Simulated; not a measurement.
# C2H8Si2: results and run times by method

C2H8Si2 (SMILES CC[SiH2][SiH]) has 12 atoms, and is taken here as neutral and with spin multiplicity 1. A run at the r²SCAN-D4/def2-SVP level (104 basis functions) finished in 3.6 s, on 2 threads of an Intel Xeon at 2.5 GHz (Skylake/Cascade Lake).

Neighbour distances include: Si–Si 2.28 Å, Si–C 1.91 Å, C–C 1.52 Å, Si–H 1.48 to 1.50 Å. Single points, run with an electronic-structure code. Each run used 2 threads of an Intel Xeon at 2.5 GHz (Skylake/Cascade Lake).

| Method | Basis | Energy (hartree) | Wall time | Notes |
| --- | --- | --- | --- | --- |
| r²SCAN-D4 | def2-SVP (104 functions) | −659.57947 | 3.6 s | no search from other starts |
| HF | STO-3G (36 functions) | −650.61034 | 0.45 s |  |

No cost ratio is given, since the runs differ in settings.

The r²SCAN-D4/def2-SVP run was launched with `dft run input.yaml --threads 2 --pin off --max-ram 4350MiB --events-out events.jsonl --progress --plain --runs-dir runs`.

Times are wall-clock times, each measured once on a shared host, where other jobs can slow it. The program was a development build of December 2026, and later builds may differ in speed. Unless noted, its times include a search for a lower state from other starts. Results belong to these settings; their convergence is not shown here.
